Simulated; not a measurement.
# CH3ClF2Si2 at 2 levels of theory: results, times and hardware

CH3ClF2Si2 (SMILES C=[SiH][Si](F)(F)Cl) has 9 atoms, and is taken here as neutral and with spin multiplicity 1. A run at the r²SCAN-D4/def2-SVP level (111 basis functions) finished in 2.7 s, on 2 threads of an Intel Xeon Platinum 8488C (Sapphire Rapids). Every run below took under ten seconds.

Neighbour distances include: Si–Cl 2.00 Å, Si–Si 2.28 Å, Si–F 1.61 Å, Si–C 1.75 Å. Single points, computed with an electronic-structure code. Each one ran with 2 threads of an Intel Xeon Platinum 8488C (Sapphire Rapids).

| Method | Basis | Energy (hartree) | HOMO–LUMO gap (eV) | Wall time | Notes |
| --- | --- | --- | --- | --- | --- |
| r²SCAN-D4 | def2-SVP (111 functions) | −1278.20240 | 3.41 | 2.7 s | no search from other starts |
| HF | STO-3G (45 functions) | −1261.02556 | – | 0.32 s |  |

No cost ratio is given, since the runs differ in settings.

The r²SCAN-D4/def2-SVP run was launched with `dft run input.yaml --threads 2 --pin off --max-ram 4350MiB --events-out events.jsonl --progress --plain --runs-dir runs`.

Times are wall-clock times, each measured once on a host shared with other jobs, which makes it rough. The program was a development build of December 2026, and later builds may differ in speed. Unless noted, its times include a search for a lower state from other starts. Results belong to these settings; their convergence is not shown here.
